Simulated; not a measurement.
In64GeP63: results and run times by method

The system is a supercell of composition In64GeP63. A run at the HSE06 level (128 atoms, 1×1×1 shifted k mesh) finished in 5.2 min, on one NVIDIA H100 GPU and 4 threads of an AMD EPYC 7R13 (Zen 3), building on an earlier run. Every run below took under ten minutes.

Cell: 128 atoms, edges of 16.711 Å, angles of 60°, 25.78 Å³ per atom. Single points with forces, computed with an electronic-structure code. Settings: spin-polarised; total moment held. Each one ran with one NVIDIA H100 GPU and 4 threads of an AMD EPYC 7R13 (Zen 3).

Method  Basis                         k mesh         Gap (eV)  Largest force (eV/Å)  Net moment (μB)  Wall time  Notes
PBE     PAW (an earlier set), 420 eV  2×2×2 shifted  none      0.192                 1.00             1.8 min    started from an earlier run; also populations, field gradients and analysis of states
r²SCAN  PAW (an earlier set), 500 eV  2×2×2 shifted  none      0.167                 1.00             45 s
HSE06   PAW (an earlier set), 420 eV  1×1×1 shifted  –         0.373                 –                5.2 min    started from an earlier run; also populations, field gradients and analysis of states

No ratio to PBE is drawn for r²SCAN or HSE06, since the runs differ in settings. At one k point in this cell, the results of HSE06 may be off.

Each time is the wall time of a single run on a shared host, where other jobs can slow it. Other jobs may have used the GPU too. The program was a development build of December 2026, and later builds may differ in speed. With spin, its times can include a search for a lower state. The results hold for the settings shown, and need not be converged.
